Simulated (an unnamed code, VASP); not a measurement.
# How long does r²SCAN take for CaGa2P2?

The system is a crystal of composition CaGa2P2. A relaxation of cell and atoms at the r²SCAN+rVV10 level (10 atoms, 6×6×6 k mesh) needed 96 s in the unnamed code, on 4 threads of an Intel Xeon Platinum 8488C (Sapphire Rapids).

Starting cell: 10 atoms, space group I4/mcm, edges of 6.479 Å, angles of 102°, 102° and 125.7°, 19.65 Å³ per atom. Relaxation of cell and atoms, computed with the unnamed code. Settings: plane waves to 500 eV with PAW; a 6×6×6 k mesh; no spin polarisation. r²SCAN+rVV10 took 96 s on 4 threads of an Intel Xeon Platinum 8488C (Sapphire Rapids). Result: relaxed volume 19.64 Å³/atom, no gap.

The cell is the same as at the start above. Single point with forces and stress, run with VASP 6.6.1. Settings: plane waves to 500 eV with PAW (Ca_sv, Ga_d, P); a 4×4×4 k mesh; no spin polarisation; PBEsol. Result: no gap, pressure 0.0 GPa.

The r²SCAN+rVV10 run was launched with `dft run input.yaml --threads 4 --pin off --max-ram 4608MiB --backend cpu --events-out ev --progress --plain --runs-dir out`.

Each time is the wall time of a single run on a shared host, where other jobs can slow it. The times of the unnamed code are those of a development build of December 2026. The results hold for the settings shown, and need not be converged.
